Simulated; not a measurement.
# The cost of calculations on C4H10GeO

C4H10GeO (SMILES O[C]1([GeH3])CCC1) has 16 atoms, and is taken here as neutral and with spin multiplicity 1. A run at the CCSD(T)/def2-SVP level (152 basis functions) took 2.1 min, on 2 threads of an Intel Xeon at 2.5 GHz (Skylake/Cascade Lake). Every run below took under five minutes.

Neighbour distances include: Ge–C 2.00 Å, C–O 1.42 Å, C–C 1.55 to 1.56 Å, Ge–H 1.55 to 1.56 Å. Single points, computed with an electronic-structure code. Each one ran with 2 threads of an Intel Xeon at 2.5 GHz (Skylake/Cascade Lake).
- MP2 (def2-TZVPP, 343 functions; 14 frozen orbitals): 43 s; energy −2308.74736 hartree, correlation energy −1.19068 hartree
- CCSD(T) (def2-SVP, 152 functions; 14 frozen orbitals): 2.1 min; energy −2308.10808 hartree, correlation energy −1.07655 hartree

No cost ratio is given, since the runs differ in settings.

Another geometry was used too. Neighbour distances include: Ge–C 1.98 Å, C–O 1.41 Å, C–C 1.53 to 1.54 Å, Ge–H 1.49 to 1.50 Å. Single point, computed with an electronic-structure code. Settings: def2-SVP (152 functions); no search from other starts. r²SCAN-D4 took 7.2 s on 2 threads of an Intel Xeon at 2.5 GHz (Skylake/Cascade Lake). Result: energy −2310.04494 hartree, HOMO–LUMO gap 6.93 eV.

The CCSD(T)/def2-SVP run was launched with `dft run input.yaml --threads 2 --pin off --max-ram 5220MiB --events-out events.jsonl --progress --plain --runs-dir runs`.

Times are wall-clock times, each measured once on a shared host, where other jobs can slow it. The times of the program are those of a development build of December 2026. Unless noted, its times include a search for a lower state from other starts. The results hold for the settings shown, and need not be converged.
